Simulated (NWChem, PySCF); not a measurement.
# How long does CCSD take for C2HF2S?

C2HF2S (SMILES FC=C(F)[S-]) has 6 atoms, and is taken here with a charge of −1 and with spin multiplicity 1. A run at the CCSD/cc-pVDZ level (79 basis functions) took 1.7 min in NWChem, on 1 thread of an AMD EPYC 9R14 (Zen 4).

Neighbour distances: C–S 1.67 Å, C–F 1.37 to 1.40 Å, C–C 1.34 Å, C–H 1.08 Å. Single points, run with NWChem 7.3.0. Hardware for each run: 1 thread of an AMD EPYC 9R14 (Zen 4).

| Method | Basis | Energy (hartree) | Correlation energy (hartree) | HOMO–LUMO gap (eV) | Wall time | Notes |
| --- | --- | --- | --- | --- | --- | --- |
| HF | 3-21G (51 functions) | −669.24974 | – | – | 2.2 s | also forces |
| B3LYP | 6-31G* (81 functions) | −674.68401 | – | 5.99 | 19 s | Cartesian functions; also forces |
| CCSD | cc-pVDZ (79 functions) | −673.50579 | −0.78698 | – | 1.7 min | 9 frozen orbitals |

No ratio to HF/3-21G is drawn for B3LYP/6-31G* or CCSD/cc-pVDZ, since the runs differ in settings. The highest filled level lies above zero in at least one run, where the extra charge is then held only by the finite basis.

Neighbour distances: C–S 1.67 Å, C–F 1.37 to 1.40 Å, C–C 1.34 Å, C–H 1.08 Å. NMR calculations, computed with PySCF 2.14.0 (with in-house routines). Settings: density fitting. Each run used 1 thread of an Intel Xeon Platinum 8488C (Sapphire Rapids).

| Method | Basis | Mean C shielding (ppm) | Mean H shielding (ppm) | HOMO–LUMO gap (eV) | Notes |
| --- | --- | --- | --- | --- | --- |
| OLYP | pcSseg-0 (51 functions) | 28.5 | 25.61 | 4.53 | continuum solvent, acetonitrile |
| PBE0 | pcSseg-1 (97 functions) | 23.6 | 23.90 | 6.25 | also field gradients |

The CCSD/cc-pVDZ run was launched with `python run.py`.

Times are wall-clock times, each measured once on a host shared with other jobs, which makes it rough. The results hold for the settings shown, and need not be converged.
